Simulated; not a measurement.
# C6H12O at 11 levels of theory: results, times and hardware

C6H12O (SMILES CCC(=O)C(C)C) has 19 atoms, and is taken here as neutral and with spin multiplicity 1. A run at the CCSD(T)/def2-TZVPP level (385 basis functions) took 22 s, on one NVIDIA H100 GPU and 2 threads of an AMD EPYC 7R13 (Zen 3). Every run below took under a minute.

Neighbour distances: C–O 1.21 Å, C–C 1.51 to 1.53 Å, C–H 1.09 to 1.10 Å. Single points, computed with an electronic-structure code. Each one ran with one NVIDIA H100 GPU and 2 threads of an AMD EPYC 7R13 (Zen 3).

| Method | Basis | Energy (hartree) | Correlation energy (hartree) | HOMO–LUMO gap (eV) | Dipole (D) | Wall time | Notes |
| --- | --- | --- | --- | --- | --- | --- | --- |
| LDA | def2-TZVPP (385 functions) | −308.44239 | – | 3.97 | – | 4.9 s |  |
| revPBE-D4 | def2-TZVPP (385 functions) | −311.16233 | – | 4.06 | – | 6.0 s |  |
| B97M-V | def2-TZVPP (385 functions) | −311.20208 | – | 4.86 | – | 7.0 s |  |
| r²SCAN-D4 | def2-TZVPP (385 functions) | −311.03271 | – | 4.58 | 2.73 | 7.0 s | also forces |
| CAM-B3LYP-D4 | def2-TZVPP (385 functions) | −311.06396 | – | 9.41 | – | 5.5 s |  |
| HSE06-D4 | def2-TZVPP (385 functions) | −310.83405 | – | 5.97 | – | 6.5 s |  |
| PBE0-D4 | def2-TZVPP (385 functions) | −310.85335 | – | 6.76 | – | 6.0 s |  |
| PBE-QIDH | def2-TZVPP (385 functions) | −310.79996 | – | – | – | 4.8 s | 7 frozen orbitals |
| MP2 | def2-QZVPP (759 functions) | −310.54654 | −1.34683 | – | – | 8.0 s | 7 frozen orbitals |
| RPA@PBE | def2-TZVPP (385 functions) | −311.19464 | −2.08000 | – | – | 6.5 s | 7 frozen orbitals |
| CCSD(T) | def2-TZVPP (385 functions) | −310.56401 | −1.37856 | – | – | 22 s | 7 frozen orbitals |

No ratio to LDA/def2-TZVPP is drawn for the higher levels, because of different settings or a GPU on a shared host.

The CCSD(T)/def2-TZVPP run was launched with `dft run in.yaml --threads 2 --pin off --events-out ev --progress --plain --max-ram 32768MiB --backend cuda --devices 0, --max-vram 18GiB`.

Each time is the wall time of a single run on a shared host, where other jobs can slow it. Other jobs may have used the GPU too. The program was a development build of December 2026, and later builds may differ in speed. Unless noted, its times include a search for a lower state from other starts. The results hold for the settings shown, and need not be converged.
